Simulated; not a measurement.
# Li64S32 at 2 levels of theory: results, times and hardware

The system is a supercell of composition Li64S32. A relaxation of the atoms at the r²SCAN level (96 atoms, 1×1×1 k mesh) took 2.7 min, on 4 threads of an Intel Xeon Platinum 8175M (Skylake). Every run below took under five minutes.

Starting cell: 96 atoms, edges of 11.380 Å, angles of 90°, 15.35 Å³ per atom. Relaxation of the atoms, run with an electronic-structure code. Settings: plane waves to 500 eV with PAW; a 1×1×1 k mesh; no spin polarisation. r²SCAN took 2.7 min on 4 threads of an Intel Xeon Platinum 8175M (Skylake). Result: gap 3.86 eV.

Another structure of this composition, at the start: 96 atoms, edges of 11.411 Å, angles of 90°, 15.48 Å³ per atom. Relaxation of the atoms, run with an electronic-structure code. Settings: plane waves to 420 eV with PAW; a 1×1×1 k mesh; no spin polarisation. PBE took 26 s on 4 threads of an Intel Xeon 6975P-C (Granite Rapids). Result: gap 3.38 eV.

The r²SCAN run was launched with `dft run input.yaml --threads 4 --pin off --max-ram 14336MiB --backend cpu --events-out ev --progress --plain --runs-dir out`.

Times are wall-clock times, each measured once on a host shared with other jobs, which makes it rough. The times of the program are those of a development build of December 2026. Gaps lie between the cell's highest filled and lowest empty level on the k mesh. Results belong to these settings; their convergence is not shown here.
